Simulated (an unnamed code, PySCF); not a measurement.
How long does CCSD(T) take for C3H4F2?

C3H4F2 (SMILES FC1CC1F) has 9 atoms, and is taken here as neutral and with spin multiplicity 1. A run at the CCSD(T)/def2-QZVPP level (405 basis functions) finished in 25 s in the unnamed code, on one NVIDIA H100 GPU and 2 threads of an AMD EPYC 7R13 (Zen 3).

Neighbour distances: C–F 1.36 Å, C–C 1.48 to 1.50 Å, C–H 1.08 Å. Single points, computed with the unnamed code.

Method     Basis                       Energy (hartree)  Correlation energy (hartree)  HOMO–LUMO gap (eV)  Dipole (D)  Wall time  Hardware                                            Notes
LDA        def2-TZVPP (211 functions)  −314.14521        –                             6.84                –           1.6 s      2 threads, AMD EPYC 7R13 (Zen 3)
revPBE-D4  def2-TZVPP (211 functions)  −316.41012        –                             6.86                –           2.8 s      2 threads, AMD EPYC 7R13 (Zen 3)
B97M-V     def2-TZVPP (211 functions)  −316.42453        –                             7.65                –           9.0 s      2 threads, AMD EPYC 7R13 (Zen 3)
r²SCAN-D4  def2-TZVPP (211 functions)  −316.34163        –                             7.69                1.12        5.5 s      2 threads, AMD EPYC 7R13 (Zen 3)                    also forces
BHLYP-D4   def2-TZVPP (211 functions)  −316.35051        –                             11.81               –           3.9 s      2 threads, AMD EPYC 7R13 (Zen 3)
HSE06-D4   def2-TZVPP (211 functions)  −316.15333        –                             8.66                –           3.8 s      2 threads, AMD EPYC 7R13 (Zen 3)
PBE0-D4    def2-TZVPP (211 functions)  −316.16854        –                             9.45                –           3.3 s      2 threads, AMD EPYC 7R13 (Zen 3)
B2PLYP     def2-TZVPP (211 functions)  −316.27842        –                             –                   –           6.5 s      2 threads, AMD EPYC 7R13 (Zen 3)                    5 frozen orbitals
RPA@PBE    def2-TZVPP (211 functions)  −316.37080        −1.53670                      –                   –           6.5 s      2 threads, AMD EPYC 7R13 (Zen 3)                    5 frozen orbitals
CCSD(T)    def2-SVP (90 functions)     −315.33165        −0.82306                      –                   –           7.5 s      2 threads, AMD EPYC 7R13 (Zen 3)                    5 frozen orbitals
CCSD(T)    def2-QZVPP (405 functions)  −316.02356        −1.12197                      –                   –           25 s       1 × NVIDIA H100 + 2 threads, AMD EPYC 7R13 (Zen 3)  5 frozen orbitals

At the same numerical settings on the same kind of machine, B2PLYP/def2-TZVPP took about 0.72 times as long as B97M-V/def2-TZVPP. A ratio under one can come from fewer iterations or a quieter host. No ratio to B97M-V/def2-TZVPP is drawn for the other higher levels, because of different hardware or settings or possibly different loads on the hosts.

Another geometry was used too. Neighbour distances: C–F 1.35 Å, C–C 1.48 to 1.50 Å, C–H 1.09 to 1.10 Å. NMR calculations, computed with PySCF 2.14.0 (with in-house routines). Settings: pcSseg-2 (236 functions); density fitting. Each one ran with 1 thread of an Arm Neoverse V2.

Method  Mean C shielding (ppm)  Mean H shielding (ppm)  HOMO–LUMO gap (eV)
PBE     122.1                   28.39                   6.65
B3LYP   123.5                   28.61                   8.54

Another geometry was used too. Neighbour distances: C–F 1.36 Å, C–C 1.49 Å, C–H 1.08 Å. Single points, computed with the unnamed code. Settings: def2-SVP (90 functions). Each one ran with 1 thread of an Arm Neoverse V2.

Method  Energy (hartree)  Correlation energy (hartree)  HOMO–LUMO gap (eV)  Wall time  Notes
PBE     −315.77159        –                             6.87                5.4 s
HF      −314.50369        –                             16.63               2.8 s
MP2     −315.27254        −0.76885                      –                   3.6 s      5 frozen orbitals

With matching settings and hardware, MP2 took about 1.3 times as long as HF.

The CCSD(T)/def2-QZVPP run was launched with:
    dft run in.yaml --threads 2 --pin off --events-out ev --progress --plain --max-ram 32768MiB --backend cuda --devices 0, --max-vram 18GiB

Each time is the wall time of a single run on a host shared with other jobs, which makes it rough. Other jobs may have used the GPU too. The times of the unnamed code are those of a development build of December 2026. Unless noted, its times include a search for a lower state from other starts. The results hold for the settings shown, and need not be converged.
